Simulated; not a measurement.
# C3H5ClGeN2: results and run times by method

C3H5ClGeN2 (SMILES Clc1n[c]([GeH3])c[nH]1) has 12 atoms, and is taken here as neutral and with spin multiplicity 1. A run at the r²SCAN-D4/def2-SVP level (145 basis functions) finished in 7.9 s, on 2 threads of an Intel Xeon at 2.5 GHz (Skylake/Cascade Lake). Every run below took under ten seconds.

Neighbour distances include: Ge–C 1.93 Å, C–Cl 1.70 Å, C–N 1.30 to 1.37 Å, C–C 1.37 Å. Single points, run with an electronic-structure code. Hardware for each run: 2 threads of an Intel Xeon at 2.5 GHz (Skylake/Cascade Lake).
- r²SCAN-D4 (def2-SVP, 145 functions; no search from other starts): 7.9 s; energy −2763.28661 hartree, HOMO–LUMO gap 5.42 eV
- HF (STO-3G, 57 functions): 1.8 s; energy −2728.93568 hartree

No cost ratio is given, since the runs differ in settings.

The r²SCAN-D4/def2-SVP run was launched with `dft run input.yaml --threads 2 --pin off --max-ram 5220MiB --events-out events.jsonl --progress --plain --runs-dir runs`.

Times are wall-clock times, each measured once on a host shared with other jobs, which makes it rough. The times of the program are those of a development build of December 2026. Unless noted, its times include a search for a lower state from other starts. The results hold for the settings shown, and need not be converged.
